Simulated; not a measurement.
# The cost of calculations on C2H6MoO2S

C2H6MoO2S (SMILES C[O][Mo]([CH3])(=[O])=[S]) has 12 atoms, and is taken here as neutral and with spin multiplicity 1. A run at the CCSD(T)/def2-SVP level (135 basis functions) needed 30 s, on 4 threads of an Arm Neoverse V2. Every run below took under a minute.

Neighbour distances include: Mo–S 2.11 Å, Mo–O 1.67 to 1.84 Å, Mo–C 2.10 Å, C–O 1.41 Å. Single points, computed with an electronic-structure code. Settings: core potential. Hardware for each run: 4 threads of an Arm Neoverse V2.

| Method | Basis | Energy (hartree) | Correlation energy (hartree) | HOMO–LUMO gap (eV) | Dipole (D) | Wall time | Notes |
| --- | --- | --- | --- | --- | --- | --- | --- |
| BLYP-D4 | def2-TZVPP (306 functions) | −696.87717 | – | 2.90 | – | 3.5 s |  |
| revPBE-D4 | def2-TZVPP (306 functions) | −696.88067 | – | 2.95 | – | 3.2 s |  |
| B97M-V | def2-TZVPP (306 functions) | −696.78079 | – | 3.35 | – | 15 s |  |
| r²SCAN-D4 | def2-TZVPP (306 functions) | −696.82208 | – | 3.24 | 3.69 | 8.0 s | also forces |
| BHLYP-D4 | def2-TZVPP (306 functions) | −696.64237 | – | 6.81 | – | 5.5 s |  |
| HSE06-D4 | def2-TZVPP (306 functions) | −696.48643 | – | 4.09 | – | 5.5 s |  |
| PBE0-D4 | def2-TZVPP (306 functions) | −696.50580 | – | 4.86 | – | 4.8 s |  |
| B2PLYP | def2-TZVPP (306 functions) | −696.54493 | – | – | – | 11 s | 9 frozen orbitals |
| MP2 | def2-TZVPP (306 functions) | −695.79467 | −1.62896 | – | – | 8.5 s | 9 frozen orbitals |
| RPA@PBE | def2-TZVPP (306 functions) | −696.46655 | −2.39677 | – | – | 11 s | 9 frozen orbitals |
| CCSD(T) | def2-SVP (135 functions) | −695.00632 | −1.28836 | – | – | 30 s | 9 frozen orbitals |

On like hardware and at like settings, B2PLYP/def2-TZVPP took about 3.0 times as long as BLYP-D4/def2-TZVPP, MP2/def2-TZVPP about 2.5 times and RPA@PBE/def2-TZVPP about 3.0 times. No ratio to BLYP-D4/def2-TZVPP is drawn for r²SCAN-D4/def2-TZVPP or CCSD(T)/def2-SVP, since the runs differ in settings.

The CCSD(T)/def2-SVP run was launched with `dft run in.yaml --threads 4 --pin off --events-out ev --progress --plain --max-ram 11315MiB`.

Each time is the wall time of a single run on a shared host, where other jobs can slow it. The program was a development build of December 2026, and later builds may differ in speed. Unless noted, its times include a search for a lower state from other starts. The results hold for the settings shown, and need not be converged.
